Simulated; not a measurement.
# What PBE and CCSD(T) cost for MgBH3

MgBH3 (SMILES [BH2][MgH]) has 5 atoms, and is taken here as neutral and with spin multiplicity 1. A run at the CCSD(T)/def2-TZVPP level (105 basis functions) finished in 3.2 s, on 2 threads of an Arm Neoverse V2. Every run below took under ten seconds.

Neighbour distances: Mg–B 2.28 Å, Mg–H 1.71 Å, B–H 1.20 Å. Single points, run with an electronic-structure code. Settings: def2-TZVPP (105 functions). Hardware for each run: 2 threads of an Arm Neoverse V2.
- PBE-D4: 0.60 s; energy −226.47295 hartree
- r²SCAN-D4: 1.3 s; energy −226.59911 hartree
- B3LYP-D4: 0.80 s; energy −226.68911 hartree
- PBE0-D4: 0.60 s; energy −226.50311 hartree, HOMO–LUMO gap 4.17 eV
- ωB97M-V: 2.6 s; energy −226.61408 hartree
- CCSD(T) (2 frozen orbitals): 3.2 s; energy −226.31885 hartree, correlation energy −0.34874 hartree

On like hardware and at like settings, ωB97M-V took about 2.0 times as long as r²SCAN-D4, and CCSD(T) about 2.5 times. No ratio to r²SCAN-D4 is drawn for B3LYP-D4 or PBE0-D4, because of a very short run.

The CCSD(T) run was launched with `dft run in.yaml --threads 2 --pin off --events-out ev --progress --plain --max-ram 4352MiB`.

Times are wall-clock times, each measured once on a shared host, where other jobs can slow it. The times of the program are those of a development build of December 2026. Unless noted, its times include a search for a lower state from other starts. Results belong to these settings; their convergence is not shown here.
